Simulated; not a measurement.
Timings for Au2H2: PBE, CCSD(T) and more

Au2H2 has 4 atoms, and is taken here with a charge of −1 and with spin multiplicity 2. A run at the CCSD(T)/def2-TZVPD level (104 basis functions) finished in 57 s, on 4 threads of an Arm Neoverse V1, building on an earlier run. Every run below took under a minute.

Neighbour distances: Au–Au 2.85 Å, Au–H 1.62 to 1.76 Å. Single points, computed with an electronic-structure code. Settings: def2-TZVPD (104 functions); unrestricted; no search from other starts; core potential; started from an earlier run. Each run used 4 threads of an Arm Neoverse V1.

Method      Energy (hartree)  Correlation energy (hartree)  Wall time  Notes
PBE-D4      −272.82965        –                             1.4 s
revPBE-D4   −272.92793        –                             1.4 s
r²SCAN-D4   −272.86498        –                             3.3 s      also forces
HSE06-D4    −272.72911        –                             1.6 s
r²SCAN0-D4  −272.73811        –                             3.4 s
ωB97X-V     −272.65883        –                             5.5 s
PBE-QIDH    −272.35023        –                             2.6 s      no frozen orbitals
RPA@PBE     −271.93031        −1.20848                      2.3 s      no frozen orbitals
CCSD(T)     −271.66489        −0.88830                      57 s       no frozen orbitals

No ratio to PBE-D4 is drawn for the higher levels, because of different settings or a start from an earlier run. The highest filled level lies above zero in at least one run, where the extra charge is then held only by the finite basis.

The CCSD(T) run was launched with:
    dft run in.yaml --threads 4 --pin off --events-out ev --progress --plain --max-ram 3916MiB

Each time is the wall time of a single run on a host shared with other jobs, which makes it rough. The times of the program are those of a development build of December 2026. Results belong to these settings; their convergence is not shown here.
